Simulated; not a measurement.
# CH2ClNSe: results and run times by method

CH2ClNSe has 6 atoms, and is taken here with a charge of −1 and with spin multiplicity 2. A run at the B2GP-PLYP/ANO-RCC-VTZP level (165 basis functions) took 32 s, on 2 threads of an AMD EPYC 7B13 (Zen 3). Every run below took under five minutes.

Neighbour distances: C–Se 1.78 Å, C–Cl 1.74 Å, C–N 1.33 Å, N–H 1.01 Å. Single point with forces, run with an electronic-structure code. Settings: aug-pcseg-2 (247 functions); unrestricted. r²SCANh-D3(BJ) took 1.7 min on 2 threads of an AMD EPYC 7B13 (Zen 3). Result: energy −2955.80735 hartree.

Another geometry was used too. Neighbour distances: C–Se 1.63 Å, C–Cl 1.60 Å, C–N 1.22 Å, N–H 0.93 Å. The geometry need not be a minimum. Single point, computed with an electronic-structure code. Settings: ANO-RCC-VTZP (165 functions); unrestricted. B2GP-PLYP (16 frozen orbitals) took 32 s on 2 threads of an AMD EPYC 7B13 (Zen 3). Result: energy −2984.75371 hartree.

The B2GP-PLYP/ANO-RCC-VTZP run was launched with `dft run in.yaml --threads 2 --pin off --events-out ev --progress --plain --max-ram 4352MiB`.

Each time is the wall time of a single run on a shared host, where other jobs can slow it. The program was a development build of December 2026, and later builds may differ in speed. Unless noted, its times include a search for a lower state from other starts. The results hold for the settings shown, and need not be converged.
